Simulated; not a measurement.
# Si2F3: results and run times by method

Si2F3 has 5 atoms, and is taken here with a charge of −1 and with spin multiplicity 5, which need not be its ground state. A run at the MP2/def2-TZVPD level (206 basis functions) took 2.5 s, on 4 threads of an Intel Xeon Platinum 8488C (Sapphire Rapids), building on an earlier run. Every run below took under ten seconds.

Neighbour distances: Si–Si 2.35 Å, Si–F 1.71 to 1.78 Å. Single points, run with an electronic-structure code. Settings: unrestricted; no search from other starts. Hardware for each run: 4 threads of an Intel Xeon Platinum 8488C (Sapphire Rapids).

| Method | Basis | Energy (hartree) | Correlation energy (hartree) | Wall time | Notes |
| --- | --- | --- | --- | --- | --- |
| PBE-D4 | def2-TZVPD (206 functions) | −878.17612 | – | 1.7 s | started from an earlier run |
| r²SCAN-D4 | def2-TZVPD (206 functions) | −878.57294 | – | 3.3 s | started from an earlier run |
| HF | STO-3G (33 functions) | −864.99217 | – | 0.10 s |  |
| B3LYP-D4 | def2-TZVPD (206 functions) | −878.77542 | – | 3.0 s | started from an earlier run |
| PBE0-D4 | def2-TZVPD (206 functions) | −878.21290 | – | 2.9 s | started from an earlier run |
| ωB97M-V | def2-TZVPD (206 functions) | −878.61653 | – | 6.0 s | started from an earlier run |
| MP2 | def2-TZVPD (206 functions) | −877.34531 | −0.93875 | 2.5 s | 13 frozen orbitals; started from an earlier run |

No ratio to PBE-D4/def2-TZVPD is drawn for the higher levels, because of a start from an earlier run. The highest filled level lies above zero in at least one run, where the extra charge is then held only by the finite basis.

The MP2/def2-TZVPD run was launched with `dft run in.yaml --threads 4 --pin off --events-out ev --progress --plain --max-ram 4787MiB`.

Each time is the wall time of a single run on a shared host, where other jobs can slow it. The times of the program are those of a development build of December 2026. The results hold for the settings shown, and need not be converged.
